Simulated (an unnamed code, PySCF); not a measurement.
# What KT3 cost for C6H7BO2

C6H7BO2 (SMILES OB(O)c1ccccc1) has 16 atoms, and is taken here as neutral and with spin multiplicity 1.

Neighbour distances include: B–O 1.36 to 1.37 Å, C–C 1.39 to 1.40 Å, B–C 1.56 Å, O–H 0.96 Å. NMR calculations, run with PySCF 2.14.0 (with in-house routines). Settings: pcSseg-2 (422 functions); density fitting. Each run used 2 threads of an Intel Xeon at 2.5 GHz.

| Method | Mean C shielding (ppm) | Mean H shielding (ppm) | HOMO–LUMO gap (eV) | Wall time | Notes |
| --- | --- | --- | --- | --- | --- |
| KT3 | 54.5 | 24.99 | 4.68 | 3.3 min |  |
| B97-2 | 47.7 | 24.79 | 6.23 | 2.9 min |  |
| PBE0 | 45.3 | 24.60 | 6.50 | 2.9 min | also field gradients |
| ωB97X-D | 43.9 | 24.72 | 9.99 | 3.6 min |  |

On like hardware and at like settings, ωB97X-D took about 1.1 times as long as KT3. No ratio to KT3 is drawn for PBE0, since the runs differ in settings.

Another geometry was used too. Neighbour distances include: B–O 1.37 Å, C–C 1.40 to 1.41 Å, B–C 1.56 Å, O–H 0.96 Å. Single points, computed with the unnamed code. Each one ran with 2 threads of an Intel Xeon 6975P-C (Granite Rapids).

| Method | Basis | Energy (hartree) | Correlation energy (hartree) | Notes |
| --- | --- | --- | --- | --- |
| MP2 | def2-TZVPP (377 functions) | −407.49358 | −1.51234 | 9 frozen orbitals |
| CCSD(T) | def2-SVP (161 functions) | −406.84168 | −1.32150 | 9 frozen orbitals |

Another geometry was used too. Neighbour distances include: B–O 1.36 Å, C–C 1.38 to 1.40 Å, B–C 1.57 Å, O–H 0.96 Å. Single point, run with the unnamed code. Settings: def2-SVP (161 functions); no search from other starts. r²SCAN-D4 result: energy −407.74262 hartree, HOMO–LUMO gap 5.05 eV.

The MP2/def2-TZVPP run was launched with `dft run input.yaml --threads 2 --pin off --max-ram 5220MiB --events-out events.jsonl --progress --plain --runs-dir runs`.

Times are wall-clock times, each measured once on a host shared with other jobs, which makes it rough. The unnamed code was a development build of December 2026. The results hold for the settings shown, and need not be converged.
